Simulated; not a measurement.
# What HF and r²SCAN cost for CH6AlFSi

CH6AlFSi has 10 atoms, and is taken here as neutral and with spin multiplicity 1. A run at the r²SCAN-D4/def2-SVP level (94 basis functions) finished in 1.8 s, on 2 threads of an Arm Neoverse V1. Every run below took under ten seconds.

Neighbour distances include: Al–Si 2.74 Å, Si–F 1.87 Å, Al–F 1.84 Å, Si–C 1.86 Å. Single points, run with an electronic-structure code. Each one ran with 2 threads of an Arm Neoverse V1.
- r²SCAN-D4 (def2-SVP, 94 functions; no search from other starts): 1.8 s; energy −673.12971 hartree
- HF (STO-3G, 34 functions): 0.14 s; energy −663.60004 hartree

No cost ratio is given, since the runs differ in settings.

The r²SCAN-D4/def2-SVP run was launched with `dft run input.yaml --threads 2 --pin off --max-ram 4350MiB --events-out events.jsonl --progress --plain --runs-dir runs`.

Each time is the wall time of a single run on a shared host, where other jobs can slow it. The times of the program are those of a development build of December 2026. Unless noted, its times include a search for a lower state from other starts. Results belong to these settings; their convergence is not shown here.
